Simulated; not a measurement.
# How long does PBE0 take for ZrPH3Cl2F2?

ZrPH3Cl2F2 has 9 atoms, and is taken here as neutral and with spin multiplicity 1. A geometry optimisation at the PBE0-D4/def2-SVP level (128 basis functions) finished in 60 s, on 4 threads of an Arm Neoverse V2. Every run below took under five minutes.

Neighbour distances at the start: Zr–Cl 2.33 Å, Zr–F 1.88 to 1.94 Å, P–H 1.43 Å. No bond of normal length joins ZrCl2F2 and PH3, which come within 2.13 Å. Geometry optimisation, run with an electronic-structure code. Settings: def2-SVP (128 functions); core potential. PBE0-D4 took 60 s on 4 threads of an Arm Neoverse V2. Result: energy −1509.43193 hartree, dipole 0.44 D.

Neighbour distances at the start: Zr–Cl 2.36 to 2.47 Å, Zr–F 1.88 to 1.89 Å, P–H 1.41 to 1.42 Å. No bond of normal length joins ZrCl2F2 and PH3, which come within 2.58 Å. Geometry optimisation, computed with an electronic-structure code. Settings: def2-SVP (128 functions); core potential. HF took 59 s on 2 threads of an Arm Neoverse V2. Result: energy −1506.65897 hartree, dipole 0.68 D.

The PBE0-D4 run was launched with `dft run input.yaml --threads 4 --pin off --max-ram 5120MiB --backend cpu --events-out ev --progress --plain --runs-dir out`.

Times are wall-clock times, each measured once on a shared host, where other jobs can slow it. The times of the program are those of a development build of December 2026. Unless noted, its times include a search for a lower state from other starts. Results belong to these settings; their convergence is not shown here.
